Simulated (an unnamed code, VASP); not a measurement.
# HfHgBr6: results and run times by method

The system is a crystal of composition HfHgBr6. A relaxation of cell and atoms at the r²SCAN+rVV10 level (8 atoms, 4×4×4 k mesh) finished in 54 min in VASP, with 1 MPI rank on an AMD EPYC (Zen 5).

Starting cell: 8 atoms, space group Fm-3m, edges of 7.580 Å, angles of 60°, 38.50 Å³ per atom. Relaxation of cell and atoms, computed with VASP 6.6.1. Settings: plane waves to 550 eV with PAW (Br, Hf_pv, Hg); a 4×4×4 k mesh; no spin polarisation. r²SCAN+rVV10 took 54 min with 1 MPI rank on an AMD EPYC (Zen 5). Result: relaxed volume 38.90 Å³/atom, gap 0.96 eV.

The time of r²SCAN+rVV10 includes a first relaxation with PBE, which took 7.7 min.

Starting cell: 8 atoms, edges of 7.535, 7.549 and 7.348 Å, angles of 61.6°, 60.8° and 60.2°, 37.65 Å³ per atom. Relaxation of cell and atoms, run with the unnamed code. Settings: plane waves to 420 eV with PAW; a 4×4×4 k mesh; no spin polarisation; PBEsol. Result: relaxed volume 29.21 Å³/atom, gap 1.52 eV.

Each step of the r²SCAN+rVV10 run was launched with `mpirun -np 1 vasp_std > vasp.out`.

Each time is the wall time of a single run on a host shared with other jobs, which makes it rough. The unnamed code was a development build of December 2026. Gaps are read on the k mesh, which can miss the band edges. The results hold for the settings shown, and need not be converged.
